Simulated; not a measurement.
C2F4O2: results and run times by method

C2F4O2 (SMILES O=C(F)F.O=C(F)F) has 8 atoms, and is taken here as neutral and with spin multiplicity 1. A run at the ωB97M-V/aug-cc-pVDZ level (184 basis functions) finished in 30 s, on 1 thread of an Intel Xeon at 2.7 GHz.

Neighbour distances: C–F 1.31 to 1.32 Å, C–O 1.16 Å. No bond of normal length joins CF2O and CF2O, which come within 2.62 Å. Single points, computed with an electronic-structure code. Settings: aug-cc-pVDZ (184 functions). Each one ran with 1 thread of an Intel Xeon at 2.7 GHz.

Method        Energy (hartree)  Wall time
PBE-D3(BJ)    −625.52821        7.2 s
SVWN5         −621.87733        2.6 s
BHLYP-D3(BJ)  −625.86205        9.9 s
LC-ωPBE       −625.76691        7.5 s
ωB97M-V       −625.98649        30 s

On like hardware and at like settings, ωB97M-V took about 4.2 times as long as PBE-D3(BJ).

The ωB97M-V run was launched with:
    dft run job.yaml --threads 1 --pin off --max-ram 2610MiB --events-out events.jsonl --progress --plain --runs-dir runs

Each time is the wall time of a single run on a host shared with other jobs, which makes it rough. The program was a development build of December 2026, and later builds may differ in speed. Unless noted, its times include a search for a lower state from other starts. The results hold for the settings shown, and need not be converged.
